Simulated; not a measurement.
# Timings for C5H3F3N2: r²SCAN, CCSD(T) and more

C5H3F3N2 (SMILES FC(F)(F)c1ccncn1) has 13 atoms, and is taken here as neutral and with spin multiplicity 1. A run at the CCSD(T)/def2-SVP level (155 basis functions) needed 6.0 min, on 2 threads of an AMD EPYC (Zen 3).

Neighbour distances: C–F 1.33 to 1.34 Å, C–N 1.33 Å, C–C 1.39 to 1.52 Å, C–H 1.09 to 1.10 Å. Single points, run with an electronic-structure code. Hardware for each run: 2 threads of an AMD EPYC (Zen 3).
- PBE0 (def2-SVPD, 233 functions; also forces): 38 s; energy −600.33073 hartree, HOMO–LUMO gap 5.98 eV, dipole 2.46 D
- MP2 (def2-TZVPP, 352 functions; 10 frozen orbitals): 79 s; energy −600.44840 hartree, correlation energy −1.89732 hartree
- CCSD(T) (def2-SVP, 155 functions; 10 frozen orbitals): 6.0 min; energy −599.42031 hartree, correlation energy −1.58140 hartree

No ratio to PBE0/def2-SVPD is drawn for MP2/def2-TZVPP or CCSD(T)/def2-SVP, since the runs differ in settings.

Another geometry was used too. Neighbour distances: C–F 1.33 to 1.35 Å, C–N 1.32 Å, C–C 1.39 to 1.51 Å, C–H 1.08 Å. Single point, run with an electronic-structure code. Settings: def2-SVP (155 functions); no search from other starts. r²SCAN-D4 took 11 s on 2 threads of an AMD EPYC (Zen 3). Result: energy −600.62648 hartree, HOMO–LUMO gap 3.90 eV.

The CCSD(T)/def2-SVP run was launched with `dft run input.yaml --threads 2 --pin off --max-ram 5220MiB --events-out events.jsonl --progress --plain --runs-dir runs`.

Times are wall-clock times, each measured once on a host shared with other jobs, which makes it rough. The program was a development build of December 2026, and later builds may differ in speed. Unless noted, its times include a search for a lower state from other starts. Results belong to these settings; their convergence is not shown here.
